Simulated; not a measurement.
# The cost of calculations on SnF2

SnF2 has 3 atoms, and is taken here as neutral and with spin multiplicity 5, which need not be its ground state. A run at the CCSD(T)/def2-TZVPP level (112 basis functions) took 18 s, on 4 threads of an Arm Neoverse V1, building on an earlier run. Every run below took under a minute.

Neighbour distances: Sn–F 2.20 Å. Single points, run with an electronic-structure code. Settings: unrestricted; no search from other starts; core potential; started from an earlier run. Each one ran with 4 threads of an Arm Neoverse V1.

| Method | Basis | Energy (hartree) | Correlation energy (hartree) | Wall time | Notes |
| --- | --- | --- | --- | --- | --- |
| PBE-D4 | def2-TZVP (112 functions) | −413.65039 | – | 1.0 s |  |
| revPBE-D4 | def2-TZVP (112 functions) | −413.82571 | – | 1.1 s |  |
| r²SCAN-D4 | def2-TZVP (112 functions) | −413.83869 | – | 2.6 s |  |
| B3LYP-D4 | def2-TZVP (112 functions) | −413.89615 | – | 1.4 s |  |
| CAM-B3LYP-D4 | def2-TZVP (112 functions) | −413.75654 | – | 1.7 s |  |
| ωB97M-V | def2-TZVP (112 functions) | −413.72311 | – | 6.5 s |  |
| B2PLYP | def2-TZVP (112 functions) | −413.50036 | – | 2.5 s | 6 frozen orbitals |
| MP2 | def2-TZVP (112 functions) | −412.82745 | −0.71490 | 2.2 s | 6 frozen orbitals |
| RPA@PBE | def2-TZVP (112 functions) | −413.18009 | −1.15653 | 2.0 s | 6 frozen orbitals |
| CCSD(T) | def2-TZVPP (112 functions) | −412.86976 | −0.75721 | 18 s | 6 frozen orbitals |

No ratio to PBE-D4/def2-TZVP is drawn for the higher levels, because of different settings or a start from an earlier run.

The CCSD(T)/def2-TZVPP run was launched with `dft run in.yaml --threads 4 --pin off --events-out ev --progress --plain --max-ram 3916MiB`.

Times are wall-clock times, each measured once on a shared host, where other jobs can slow it. The times of the program are those of a development build of December 2026. Results belong to these settings; their convergence is not shown here.
